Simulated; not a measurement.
# How long does MP2 take for In8?

In8 has 8 atoms, and is taken here as neutral and with spin multiplicity 1. A run at the MP2/def2-SVP level (208 basis functions) needed 22 s, on 4 threads of an Arm Neoverse V1, building on an earlier run. Every run below took under five minutes.

Neighbour distances: In–In 2.83 to 3.14 Å. Single points, computed with an electronic-structure code. Settings: no search from other starts; core potential; started from an earlier run. Each one ran with 4 threads of an Arm Neoverse V1.

| Method | Basis | Energy (hartree) | Correlation energy (hartree) | HOMO–LUMO gap (eV) | Wall time | Notes |
| --- | --- | --- | --- | --- | --- | --- |
| PBE-D4 | def2-TZVP (400 functions) | −1521.46487 | – | 0.88 | 19 s | also forces |
| r²SCAN-D4 | def2-TZVP (400 functions) | −1521.96524 | – | 1.04 | 30 s |  |
| HF | def2-TZVP (400 functions) | −1513.84334 | – | 4.83 | 47 s |  |
| PBE0-D4 | def2-TZVP (400 functions) | −1521.41139 | – | 1.91 | 61 s |  |
| PBE-QIDH | def2-TZVP (400 functions) | −1519.76979 | – | – | 78 s | 32 frozen orbitals |
| MP2 | def2-SVP (208 functions) | −1514.60934 | −0.80078 | – | 22 s | 32 frozen orbitals |

No ratio to PBE-D4/def2-TZVP is drawn for the higher levels, since the runs differ in settings.

The MP2/def2-SVP run was launched with `dft run in.yaml --threads 4 --pin off --events-out ev --progress --plain --max-ram 6963MiB`.

Each time is the wall time of a single run on a host shared with other jobs, which makes it rough. The times of the program are those of a development build of December 2026. Results belong to these settings; their convergence is not shown here.
